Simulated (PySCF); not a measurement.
# What PBE and CAM-B3LYP cost for TlB2H8

TlB2H8 has 11 atoms, and is taken here with a charge of +1 and with spin multiplicity 1. A run at the CAM-B3LYP level (94 basis functions) needed 5.4 s in PySCF, on 2 threads of an Arm Neoverse V1, building on an earlier run. Every run below took under ten seconds.

Neighbour distances: Tl–B 2.28 Å, B–H 1.21 to 1.35 Å. Single points with forces, computed with PySCF 2.14.0. Settings: Tl def2-SVP with ECP60, B def2-SVP, H def2-SVP (94 functions); density fitting; started from an earlier run. Each one ran with 2 threads of an Arm Neoverse V1.
- PBE: 4.6 s; energy −226.55094 hartree, HOMO–LUMO gap 4.01 eV
- M06-L: 7.8 s; energy −226.73770 hartree, HOMO–LUMO gap 4.46 eV
- HF: 1.6 s; energy −225.10915 hartree, HOMO–LUMO gap 10.12 eV
- CAM-B3LYP: 5.4 s; energy −226.52198 hartree, HOMO–LUMO gap 7.55 eV

No ratio to PBE is drawn for M06-L or CAM-B3LYP, because of a start from an earlier run.

The CAM-B3LYP run was launched with `OMP_NUM_THREADS=2 python run.py`.

Times are wall-clock times, each measured once on a host shared with other jobs, which makes it rough. Results belong to these settings; their convergence is not shown here.
